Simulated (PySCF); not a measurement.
# C6H11BO2 at 2 levels of theory: results, times and hardware

C6H11BO2 (SMILES OB(O)C1CC=CCC1) has 20 atoms, and is taken here as neutral and with spin multiplicity 1. An NMR calculation at the B3LYP/pcSseg-1 level (208 basis functions) needed 34 s in PySCF, on 1 thread of an AMD EPYC 9B45 (Zen 5).

Neighbour distances include: B–O 1.36 Å, C–C 1.32 to 1.53 Å, B–C 1.60 Å, O–H 0.96 Å. NMR calculations, run with PySCF 2.14.0 (with in-house routines). Settings: pcSseg-1 (208 functions); density fitting. Hardware for each run: 1 thread of an AMD EPYC 9B45 (Zen 5).
- KT3 (continuum solvent, acetonitrile): 18 s; mean C shielding 122.8 ppm, mean H shielding 28.64 ppm, HOMO–LUMO gap 5.53 eV
- B3LYP (also field gradients and fields on a grid): 34 s; mean C shielding 116.1 ppm, mean H shielding 28.98 ppm, HOMO–LUMO gap 6.65 eV

No ratio is drawn from the two times, since the runs differ in settings.

Each time is the wall time of a single run on a shared host, where other jobs can slow it. Results belong to these settings; their convergence is not shown here.
